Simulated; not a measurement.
# CH4O2Si: results and run times by method

CH4O2Si (SMILES OC=[SiH]O) has 8 atoms, and is taken here as neutral and with spin multiplicity 1. A geometry optimisation at the B3LYP-D4/def2-SVP level (80 basis functions) finished in 2.0 min, on 1 thread of an Intel Xeon at 2.5 GHz (Skylake/Cascade Lake).

Neighbour distances at the start include: Si–O 1.63 Å, Si–C 1.76 Å, C–O 1.41 Å, Si–H 1.44 Å. Geometry optimisations, run with an electronic-structure code.

| Method | Basis | Energy (hartree) | Dipole (D) | Wall time | Hardware |
| --- | --- | --- | --- | --- | --- |
| r²SCAN | STO-3G (28 functions) | −474.35140 | 0.96 | 20 s | 1 thread, Arm Neoverse V1 |
| B3LYP-D4 | def2-SVP (80 functions) | −480.19995 | 1.20 | 2.0 min | 1 thread, Intel Xeon at 2.5 GHz (Skylake/Cascade Lake) |

No cost ratio is given, since the runs differ in hardware and settings.

The B3LYP-D4/def2-SVP run was launched with `dft run input.yaml --threads 1 --pin off --max-ram 2048MiB --backend cpu --events-out ev --progress --plain --runs-dir out`.

Times are wall-clock times, each measured once on a host shared with other jobs, which makes it rough. The times of the program are those of a development build of December 2026. Unless noted, its times include a search for a lower state from other starts. The results hold for the settings shown, and need not be converged.
